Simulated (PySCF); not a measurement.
# How long does B3LYP take for C7H14BClO?

C7H14BClO (SMILES COC1CCB(C)CC1Cl) has 24 atoms, and is taken here as neutral and with spin multiplicity 1. An NMR calculation at the B3LYP/6-31G* level (172 basis functions) took 31 s in PySCF, on 1 thread of an Arm Neoverse V2. Every run below took under a minute.

Neighbour distances include: C–Cl 1.80 Å, C–O 1.41 Å, C–C 1.52 to 1.54 Å, B–C 1.57 to 1.58 Å. NMR calculation, run with PySCF 2.14.0 (with in-house routines). Settings: 6-31G* (172 functions); density fitting. B3LYP took 31 s on 1 thread of an Arm Neoverse V2. Result: mean C shielding 148.9 ppm, mean H shielding 30.24 ppm, HOMO–LUMO gap 6.06 eV.

Another geometry was used too. Neighbour distances include: C–Cl 1.79 Å, C–O 1.41 to 1.42 Å, C–C 1.53 to 1.54 Å, B–C 1.57 to 1.58 Å. NMR calculation, computed with PySCF 2.14.0 (with in-house routines). Settings: 6-31G* (172 functions); density fitting. PBE0 took 31 s on 1 thread of an Arm Neoverse V2. Result: mean C shielding 153.6 ppm, mean H shielding 29.94 ppm, HOMO–LUMO gap 6.54 eV.

Times are wall-clock times, each measured once on a host shared with other jobs, which makes it rough. The results hold for the settings shown, and need not be converged.
